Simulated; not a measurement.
# PoCl2 at 3 levels of theory: results, times and hardware

The system is a crystal of composition PoCl2. A run at the HSE06 level (3 atoms, 4×4×4 k mesh) needed 64 s, on 2 threads of an Intel Xeon 6975P-C (Granite Rapids). Every run below took under five minutes.

Cell: 3 atoms, space group P-3m1, edges of 4.830, 4.830 and 6.536 Å, angles of 90°, 90° and 120°, 44.02 Å³ per atom. Single points with forces, stress, populations and fields on a grid, run with an electronic-structure code. Settings: plane waves to 600 eV with PAW; no spin polarisation. Each one ran with 2 threads of an Intel Xeon 6975P-C (Granite Rapids).

| Method | k mesh | Gap (eV) | Pressure (GPa) | Largest force (eV/Å) | Wall time | Notes |
| --- | --- | --- | --- | --- | --- | --- |
| PBE | 8×8×6 | 0.32 | 0.0 | 0.004 | 21 s | also bands on a path, DOS and Bader charges |
| r²SCAN | 8×8×6 | 0.54 | −0.5 | 0.139 | 7.7 s |  |
| HSE06 | 4×4×4 | 1.26 | −1.0 | 0.264 | 64 s |  |

No ratio to PBE is drawn for r²SCAN or HSE06, since the runs differ in settings. From PBE to r²SCAN the gap goes from 0.32 to 0.54 eV.

The HSE06 run was launched with `dft run input.yaml --threads 2 --pin off --max-ram 3072MiB --backend cpu --events-out ev --progress --plain --runs-dir out`.

Times are wall-clock times, each measured once on a host shared with other jobs, which makes it rough. The times of the program are those of a development build of December 2026. Gaps are read on the k mesh, which can miss the band edges. The results hold for the settings shown, and need not be converged.
